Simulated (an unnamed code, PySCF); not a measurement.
# What r²SCAN cost for C3H10OSi

C3H10OSi (SMILES CC[SiH2]OC) has 15 atoms, and is taken here as neutral and with spin multiplicity 1. An NMR calculation at the PBE0/pcSseg-1 level (142 basis functions) finished in PySCF, on 1 thread of an Arm Neoverse V2.

Neighbour distances include: Si–O 1.62 Å, Si–C 1.89 Å, C–O 1.39 Å, C–C 1.52 Å. Single points, computed with the unnamed code. Each run used 2 threads of an Intel Xeon at 2.5 GHz (Skylake/Cascade Lake).

| Method | Basis | Energy (hartree) | Wall time | Notes |
| --- | --- | --- | --- | --- |
| r²SCAN-D4 | def2-SVP (124 functions) | −484.69688 | 4.2 s | no search from other starts |
| HF | STO-3G (39 functions) | −477.51691 | 0.85 s |  |

No ratio is drawn from the two times, since the runs differ in settings.

Neighbour distances include: Si–O 1.62 Å, Si–C 1.89 Å, C–O 1.39 Å, C–C 1.52 Å. NMR calculation with field gradients and fields on a grid, computed with PySCF 2.14.0 (with in-house routines). Settings: pcSseg-1 (142 functions); density fitting. Result: mean C shielding 163.5 ppm, mean H shielding 29.15 ppm, HOMO–LUMO gap 8.72 eV.

The r²SCAN-D4/def2-SVP run was launched with `dft run input.yaml --threads 2 --pin off --max-ram 4350MiB --events-out events.jsonl --progress --plain --runs-dir runs`.

Times are wall-clock times, each measured once on a shared host, where other jobs can slow it. The unnamed code was a development build of December 2026, and later builds may differ in speed. Unless noted, its times include a search for a lower state from other starts. Results belong to these settings; their convergence is not shown here.
